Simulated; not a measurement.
# As3S3: results and run times by method

As3S3 has 6 atoms, and is taken here as neutral and with spin multiplicity 2. A run at the MP2/def2-TZVP level (255 basis functions) needed 25 s, on 4 threads of an Arm Neoverse V1, building on an earlier run.

Neighbour distances: As–As 2.43 to 2.45 Å, As–S 2.22 to 2.28 Å, S–S 2.07 Å. Single points, computed with an electronic-structure code. Settings: def2-TZVP (255 functions); unrestricted; no search from other starts; started from an earlier run. Each one ran with 4 threads of an Arm Neoverse V1.

| Method | Energy (hartree) | Correlation energy (hartree) | Dipole (D) | Wall time | Notes |
| --- | --- | --- | --- | --- | --- |
| PBE-D4 | −7900.88528 | – | 1.29 | 11 s | also forces |
| B97M-V | −7900.80508 | – | – | 38 s |  |
| r²SCAN-D4 | −7902.26263 | – | – | 28 s |  |
| PBE0-D4 | −7901.14896 | – | – | 22 s |  |
| PBE-QIDH | −7899.89416 | – | – | 34 s | 42 frozen orbitals |
| MP2 | −7896.58634 | −1.27245 | – | 25 s | 42 frozen orbitals |

No ratio to PBE-D4 is drawn for the higher levels, since the runs differ in settings.

The MP2 run was launched with `dft run in.yaml --threads 4 --pin off --events-out ev --progress --plain --max-ram 4787MiB`.

Each time is the wall time of a single run on a shared host, where other jobs can slow it. The program was a development build of December 2026, and later builds may differ in speed. Results belong to these settings; their convergence is not shown here.
